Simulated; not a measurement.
How long does r²SCAN take for ZnSi2NH7?

ZnSi2NH7 (SMILES [ZnH2-][NH+]1[SiH2][SiH2]1) has 11 atoms, and is taken here as neutral and with spin multiplicity 1. A run at the r²SCAN-D4/def2-SVP level (116 basis functions) needed 3.0 s, on 2 threads of an Arm Neoverse V2. Every run below took under ten seconds.

Neighbour distances include: Zn–N 2.22 Å, Si–Si 2.28 Å, Si–N 1.79 to 1.80 Å, Zn–H 1.51 Å. Single points, computed with an electronic-structure code. Each one ran with 2 threads of an Arm Neoverse V2.

Method     Basis                     Energy (hartree)  HOMO–LUMO gap (eV)  Wall time  Notes
r²SCAN-D4  def2-SVP (116 functions)  −2416.70937       3.30                3.0 s      no search from other starts
HF         STO-3G (48 functions)     −2386.15335       –                   2.0 s

No cost ratio is given, since the runs differ in settings.

The r²SCAN-D4/def2-SVP run was launched with:
    dft run input.yaml --threads 2 --pin off --max-ram 4350MiB --events-out events.jsonl --progress --plain --runs-dir runs

Times are wall-clock times, each measured once on a shared host, where other jobs can slow it. The program was a development build of December 2026, and later builds may differ in speed. Unless noted, its times include a search for a lower state from other starts. The results hold for the settings shown, and need not be converged.
